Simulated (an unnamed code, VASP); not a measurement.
# The cost of calculations on LiCuF4

The system is a crystal of composition LiCuF4. A relaxation of cell and atoms at the r²SCAN+rVV10 level (6 atoms, 6×6×6 k mesh) finished in 68 s in the unnamed code, on 2 threads of an AMD EPYC 9R45 (Zen 5).

Starting cell: 6 atoms, space group Immm, edges of 4.996 Å, angles of 113°, 109.7° and 105.8°, 15.93 Å³ per atom. Relaxation of cell and atoms, run with the unnamed code. Settings: plane waves to 500 eV with PAW; a 6×6×6 k mesh; no spin polarisation. r²SCAN+rVV10 took 68 s on 2 threads of an AMD EPYC 9R45 (Zen 5). Result: relaxed volume 13.26 Å³/atom, gap 1.64 eV.

The cell is the same as at the start above. Single point with forces and stress, computed with VASP 6.6.1. Settings: plane waves to 750 eV with PAW (Cu, F, Li_sv); an 8×8×8 k mesh; no spin polarisation; PBEsol. Result: gap 1.30 eV, pressure 0.6 GPa, largest force 0.193 eV/Å.

The r²SCAN+rVV10 run was launched with `dft run input.yaml --threads 2 --pin off --max-ram 2211MiB --backend cpu --events-out ev --progress --plain --runs-dir out`.

Each time is the wall time of a single run on a host shared with other jobs, which makes it rough. The unnamed code was a development build of December 2026, and later builds may differ in speed. Gaps are read on the k mesh, which can miss the band edges. The results hold for the settings shown, and need not be converged.
